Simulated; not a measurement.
# Timings for PdBi: PBE and r²SCAN

The system is a crystal of composition PdBi. A run at the r²SCAN level (2 atoms, 10×10×10 k mesh) needed 6.2 s, on 2 threads of an Arm Neoverse V2. Every run below took under ten seconds.

Cell: 2 atoms, space group F-43m, edges of 4.402 Å, angles of 60°, 30.16 Å³ per atom. Single points with forces and stress, computed with an electronic-structure code. Settings: no spin polarisation. Hardware for each run: 2 threads of an Arm Neoverse V2.

| Method | Basis | k mesh | Gap (eV) | Pressure (GPa) | Wall time |
| --- | --- | --- | --- | --- | --- |
| PBE | PAW, 420 eV | 6×6×6 | none | 0.0 | 0.96 s |
| r²SCAN | PAW, 500 eV | 10×10×10 | none | −2.2 | 6.2 s |

No cost ratio is given, since the runs differ in settings.

The r²SCAN run was launched with `dft run input.yaml --threads 2 --pin off --max-ram 2662MiB --backend cpu --events-out ev --progress --plain --runs-dir out`.

Times are wall-clock times, each measured once on a host shared with other jobs, which makes it rough. The times of the program are those of a development build of December 2026. The results hold for the settings shown, and need not be converged.
